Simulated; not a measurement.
# The cost of calculations on CHGaInP

CHGaInP has 5 atoms, and is taken here as neutral and with spin multiplicity 1. A run at the r²SCAN-D4/def2-SVP level (95 basis functions) finished in 4.8 s, on 1 thread of an AMD EPYC 7R43 (Zen 3).

Neighbour distances include: In–Ga 3.09 Å, In–C 2.36 Å, Ga–C 2.36 Å, C–P 1.60 Å. Single points, computed with an electronic-structure code. Each run used 1 thread of an AMD EPYC 7R43 (Zen 3).
- r²SCAN-D4 (def2-SVP, 95 functions; no search from other starts; core potential): 4.8 s; energy −2494.62684 hartree, HOMO–LUMO gap 2.55 eV
- HF (STO-3G, 60 functions): 8.1 s; energy −7958.47257 hartree

No cost ratio is given, since the runs differ in settings.

The r²SCAN-D4/def2-SVP run was launched with `dft run input.yaml --threads 1 --pin off --max-ram 2610MiB --events-out events.jsonl --progress --plain --runs-dir runs`.

Times are wall-clock times, each measured once on a host shared with other jobs, which makes it rough. The times of the program are those of a development build of December 2026. Unless noted, its times include a search for a lower state from other starts. The results hold for the settings shown, and need not be converged.
